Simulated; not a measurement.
# Be3ZnSe4: results and run times by method

The system is a crystal of composition Be3ZnSe4. A run at the r²SCAN level (8 atoms, 6×4×4 k mesh) took 44 s, on 4 threads of an Intel Xeon Platinum 8375C (Ice Lake), building on an earlier run. Every run below took under a minute.

Cell: 8 atoms, space group Pmm2, edges of 3.748, 7.524 and 5.327 Å, angles of 90°, 18.78 Å³ per atom. Single points, computed with an electronic-structure code. Settings: no spin polarisation. Hardware for each run: 4 threads of an Intel Xeon Platinum 8375C (Ice Lake).
- PBE (plane waves to 420 eV with PAW; 4×2×4 mesh; also forces and stress): 3.1 s; gap 2.52 eV, pressure 0.1 GPa, largest force 0.029 eV/Å
- r²SCAN (plane waves to 500 eV with PAW; 6×4×4 mesh; started from an earlier run; also bands on a path): 44 s; gap 2.98 eV

No ratio is drawn from the two times, since the runs differ in settings.

The r²SCAN run was launched with `dft run input.yaml --threads 4 --pin off --max-ram 8192MiB --backend cpu --events-out ev --progress --plain --runs-dir out`.

Times are wall-clock times, each measured once on a shared host, where other jobs can slow it. The program was a development build of December 2026, and later builds may differ in speed. Gaps are read on the k mesh, which can miss the band edges. The results hold for the settings shown, and need not be converged.
